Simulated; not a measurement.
# C12H20AgN2O2: results and run times by method

C12H20AgN2O2 has 37 atoms, and is taken here as neutral and with spin multiplicity 2. A run at the RPA@PBE/def2-SVP level (355 basis functions) took 26 s, on one NVIDIA H100 GPU and 2 threads of an AMD EPYC 7R13 (Zen 3), building on an earlier run. Every run below took under a minute.

Neighbour distances include: Ag–O 2.16 Å, Ag–N 2.23 Å, C–O 1.28 Å, C–N 1.33 to 1.45 Å. Single points, computed with an electronic-structure code. Settings: unrestricted; no search from other starts; core potential; started from an earlier run. Each one ran with one NVIDIA H100 GPU and 2 threads of an AMD EPYC 7R13 (Zen 3).

| Method | Basis | Energy (hartree) | Correlation energy (hartree) | Wall time | Notes |
| --- | --- | --- | --- | --- | --- |
| PBE-D4 | def2-SVP (355 functions) | −874.83919 | – | 22 s |  |
| r²SCAN-D4 | def2-TZVP (656 functions) | −876.17974 | – | 30 s | density fitting |
| PBE0-D4 | def2-SVP (355 functions) | −874.86024 | – | 26 s |  |
| MP2 | def2-SVP (355 functions) | −872.86649 | −2.70642 | 29 s | 16 frozen orbitals |
| RPA@PBE | def2-SVP (355 functions) | −874.24158 | −4.28161 | 26 s | 16 frozen orbitals |

No ratio to PBE-D4/def2-SVP is drawn for the higher levels, because of different settings or a start from an earlier run. A busy host probably lengthened these runs.

The RPA@PBE/def2-SVP run was launched with `dft run in.yaml --threads 2 --pin off --events-out ev --progress --plain --max-ram 32768MiB --backend cuda --devices 0, --max-vram 18GiB`.

Times are wall-clock times, each measured once on a shared host, where other jobs can slow it. Other jobs may have used the GPU too. The program was a development build of December 2026, and later builds may differ in speed. Results belong to these settings; their convergence is not shown here.
